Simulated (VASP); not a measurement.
# How long does r²SCAN take for Sr3Mg?

The system is a crystal of composition Sr3Mg. A run at the r²SCAN level (4 atoms, 4×4×4 k mesh) took 2.7 min in VASP, with 1 MPI rank on an AMD EPYC (Zen 5).

Cell: 4 atoms, space group Pm-3m, edges of 5.650 Å, angles of 90°, 45.10 Å³ per atom. Single points, computed with VASP 6.6.1. Settings: a 4×4×4 k mesh; no spin polarisation.

| Method | Basis | Gap (eV) | Pressure (GPa) | Wall time | Hardware | Notes |
| --- | --- | --- | --- | --- | --- | --- |
| PBE | PAW (Mg, Sr_sv), 520 eV | none | 0.0 | 18 s | 1 MPI rank, Intel Xeon 6975P-C (Granite Rapids) | also fields on a grid |
| PBEsol | PAW (Mg, Sr_sv), 520 eV | none | −0.7 | 35 s | 1 MPI rank, Intel Xeon Platinum 8375C (Ice Lake) |  |
| r²SCAN | PAW (Mg, Sr_sv), 660 eV | none | 0.2 | 2.7 min | 1 MPI rank, AMD EPYC (Zen 5) |  |

No ratio to PBE is drawn for r²SCAN, since the runs differ in hardware and settings. The time of r²SCAN includes a first step with PBE, which took 40 s.

Starting cell: 4 atoms, space group Pm-3m, edges of 5.610 Å, angles of 90°, 44.14 Å³ per atom. Relaxation of cell and atoms, computed with VASP 6.6.1. Settings: plane waves to 660 eV with PAW (Mg, Sr_sv); a 5×5×5 k mesh; no spin polarisation. r²SCAN took 6.9 min with 1 MPI rank on an Intel Xeon. Result: relaxed volume 45.72 Å³/atom, no gap.

The time of r²SCAN includes a first relaxation with PBE, which took 82 s.

Each step of the r²SCAN (single point) run was launched with `mpirun -np 1 vasp_std > vasp.out`.

Each time is the wall time of a single run on a shared host, where other jobs can slow it. Results belong to these settings; their convergence is not shown here.
